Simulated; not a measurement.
Timings for MgO2: PBE and r²SCAN

The system is a crystal of composition MgO2. A run at the r²SCAN level (6 atoms, 12×12×4 k mesh) finished in 1.8 min, on 1 thread of an Intel Xeon at 2.7 GHz.

Starting cell: 6 atoms, space group P4mm, edges of 2.878, 2.878 and 9.384 Å, angles of 90°, 12.96 Å³ per atom. Relaxation of cell and atoms, run with an electronic-structure code. Further output: populations. Settings: plane waves to 420 eV with PAW; a 10×10×4 k mesh; spin-polarised. PBE took 11 min on 1 thread of an Intel Xeon at 2.7 GHz. Result: relaxed volume 14.74 Å³/atom, gap 0.10 eV, net moment 1.98 μB.

Another cell: 6 atoms, space group P4mm, edges of 2.918, 2.918 and 10.451 Å, angles of 90°, 14.83 Å³ per atom. Single point with forces, stress and populations, computed with an electronic-structure code. Settings: plane waves to 500 eV with PAW; a 12×12×4 k mesh; spin-polarised. r²SCAN took 1.8 min on 1 thread of an Intel Xeon at 2.7 GHz. Result: gap 0.34 eV, pressure −3.1 GPa, largest force 0.947 eV/Å, net moment 2.00 μB.

The forces show that the atoms are well away from equilibrium.

The r²SCAN run was launched with:
    dft run input.yaml --threads 1 --pin off --max-ram 2560MiB --backend cpu --events-out ev --progress --plain --runs-dir out

Times are wall-clock times, each measured once on a shared host, where other jobs can slow it. The program was a development build of December 2026, and later builds may differ in speed. With spin, its times can include a search for a lower state. Gaps are read on the k mesh, which can miss the band edges. Some runs may not have reached the lowest state. Results belong to these settings; their convergence is not shown here.
